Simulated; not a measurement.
# C3H7K: results and run times by method

C3H7K has 11 atoms, and is taken here as neutral and with spin multiplicity 1. A run at the r²SCAN-D4/def2-SVP level (101 basis functions) finished in 4.5 s, on 2 threads of an AMD EPYC (Zen 3).

Neighbour distances: C–C 1.44 to 1.46 Å, K–H 1.80 Å, C–H 1.09 to 1.11 Å. No bond of normal length joins C3H6 and KH, which come within 2.13 Å. Single points, computed with an electronic-structure code. Each run used 2 threads of an AMD EPYC (Zen 3).
- r²SCAN-D4 (def2-SVP, 101 functions; no search from other starts): 4.5 s; energy −717.96498 hartree
- HF (STO-3G, 35 functions): 0.74 s; energy −709.10672 hartree

No ratio is drawn from the two times, since the runs differ in settings.

The r²SCAN-D4/def2-SVP run was launched with `dft run input.yaml --threads 2 --pin off --max-ram 4350MiB --events-out events.jsonl --progress --plain --runs-dir runs`.

Times are wall-clock times, each measured once on a shared host, where other jobs can slow it. The times of the program are those of a development build of December 2026. Unless noted, its times include a search for a lower state from other starts. Results belong to these settings; their convergence is not shown here.
